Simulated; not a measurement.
C2HF2I at 11 levels of theory: results, times and hardware

C2HF2I (SMILES FC=C(F)I) has 6 atoms, and is taken here as neutral and with spin multiplicity 1. A run at the CCSD(T)/def2-TZVPP level (188 basis functions) finished in 89 s, on 2 threads of an Intel Xeon Platinum 8488C (Sapphire Rapids). Every run below took under five minutes.

Neighbour distances: C–I 2.06 Å, C–F 1.33 Å, C–C 1.32 Å, C–H 1.08 Å. Single points, run with an electronic-structure code. Settings: core potential. Hardware for each run: 2 threads of an Intel Xeon Platinum 8488C (Sapphire Rapids).

Method     Basis                       Energy (hartree)  Correlation energy (hartree)  HOMO–LUMO gap (eV)  Dipole (D)  Wall time  Notes
LDA        def2-TZVPP (188 functions)  −571.90339        –                             4.00                –           0.90 s
BLYP-D4    def2-TZVPP (188 functions)  −574.19563        –                             3.96                –           1.4 s
B97M-V     def2-TZVPP (188 functions)  −574.18941        –                             4.57                –           6.5 s
r²SCAN-D4  def2-TZVPP (188 functions)  −574.26668        –                             4.46                0.57        3.2 s      also forces
BHLYP-D4   def2-TZVPP (188 functions)  −574.10850        –                             8.12                –           3.0 s
HSE06-D4   def2-TZVPP (188 functions)  −573.99785        –                             5.35                –           2.6 s
PBE0-D4    def2-TZVPP (188 functions)  −574.01147        –                             6.13                –           2.2 s
B2PLYP     def2-TZVPP (188 functions)  −573.93606        –                             –                   –           4.6 s      8 frozen orbitals
MP2        def2-QZVPP (340 functions)  −573.46887        −1.54169                      –                   –           19 s       8 frozen orbitals
RPA@PBE    def2-TZVPP (188 functions)  −573.69023        −1.83764                      –                   –           4.8 s      8 frozen orbitals
CCSD(T)    def2-TZVPP (188 functions)  −573.23765        −1.32374                      –                   –           89 s       8 frozen orbitals

At the same numerical settings on the same kind of machine, B2PLYP/def2-TZVPP took about 3.2 times as long as BLYP-D4/def2-TZVPP, RPA@PBE/def2-TZVPP about 3.3 times and CCSD(T)/def2-TZVPP about 61 times. No ratio to BLYP-D4/def2-TZVPP is drawn for r²SCAN-D4/def2-TZVPP or MP2/def2-QZVPP, since the runs differ in settings.

The CCSD(T)/def2-TZVPP run was launched with:
    dft run in.yaml --threads 2 --pin off --events-out ev --progress --plain --max-ram 4352MiB

Each time is the wall time of a single run on a shared host, where other jobs can slow it. The times of the program are those of a development build of December 2026. Unless noted, its times include a search for a lower state from other starts. The results hold for the settings shown, and need not be converged.
